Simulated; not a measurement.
# How long does r²SCAN take for ScZr4Cu?

The system is a crystal of composition ScZr4Cu. A run at the r²SCAN level (6 atoms, 6×6×6 k mesh) needed 88 s, on 1 thread of an Arm Neoverse N1.

Cell: 6 atoms, space group Cmmm, edges of 5.604, 5.604 and 4.792 Å, angles of 90°, 90° and 113.7°, 22.96 Å³ per atom. Single points with forces and stress, computed with an electronic-structure code. Settings: a 6×6×6 k mesh; no spin polarisation. Each run used 1 thread of an Arm Neoverse N1.
- PBE (plane waves to 420 eV with PAW; also bands on a path, DOS, Bader charges, populations and fields on a grid): 3.3 min; no gap, pressure 0.0 GPa, largest force 0.006 eV/Å
- r²SCAN (plane waves to 500 eV with PAW): 88 s; no gap, pressure −0.4 GPa, largest force 0.075 eV/Å

No cost ratio is given, since the runs differ in settings.

The r²SCAN run was launched with `dft run input.yaml --threads 1 --pin off --max-ram 2560MiB --backend cpu --events-out ev --progress --plain --runs-dir out`.

Each time is the wall time of a single run on a host shared with other jobs, which makes it rough. The program was a development build of December 2026, and later builds may differ in speed. Results belong to these settings; their convergence is not shown here.
